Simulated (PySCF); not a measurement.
# C6H9N3: results and run times by method

C6H9N3 (SMILES C=Cn1nc(C)c(C)n1) has 18 atoms, and is taken here as neutral and with spin multiplicity 1. An NMR calculation at the PBE0/pcSseg-1 level (198 basis functions) took 33 s in PySCF, on 1 thread of an Arm Neoverse V2.

Neighbour distances: N–N 1.32 Å, C–N 1.32 to 1.40 Å, C–C 1.33 to 1.49 Å, C–H 1.09 to 1.10 Å. NMR calculations, run with PySCF 2.14.0 (with in-house routines). Settings: pcSseg-1 (198 functions); density fitting. Each one ran with 1 thread of an Arm Neoverse V2.

| Method | Mean C shielding (ppm) | Mean H shielding (ppm) | HOMO–LUMO gap (eV) | Wall time | Notes |
| --- | --- | --- | --- | --- | --- |
| B97-2 | 91.4 | 27.85 | 5.48 | 32 s |  |
| PBE0 | 89.8 | 27.60 | 5.71 | 33 s | continuum solvent, tetrahydrofuran |

No ratio is drawn from the two times, since the runs differ in settings.

Each time is the wall time of a single run on a host shared with other jobs, which makes it rough. The results hold for the settings shown, and need not be converged.
